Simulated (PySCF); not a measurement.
Timings for C4H8Ge2O: KT3 and PBE0

C4H8Ge2O (SMILES [GeH3][O]C1=[CH][GeH2][CH]=C1) has 15 atoms, and is taken here as neutral and with spin multiplicity 1. An NMR calculation at the PBE0/pcSseg-1 level (207 basis functions) took 41 s in PySCF, on 1 thread of an Arm Neoverse V2.

Neighbour distances include: Ge–O 1.81 Å, Ge–C 1.93 to 1.95 Å, C–O 1.34 Å, C–C 1.34 to 1.49 Å. NMR calculations, run with PySCF 2.14.0 (with in-house routines). Settings: pcSseg-1 (207 functions); density fitting. Each one ran with 1 thread of an Arm Neoverse V2.

Method  Mean C shielding (ppm)  Mean H shielding (ppm)  HOMO–LUMO gap (eV)  Wall time  Notes
KT3     55.5                    26.22                   3.33                48 s
PBE0    44.6                    25.83                   5.25                41 s       continuum solvent, methanol

No cost ratio is given, since the runs differ in settings.

Times are wall-clock times, each measured once on a host shared with other jobs, which makes it rough. Results belong to these settings; their convergence is not shown here.
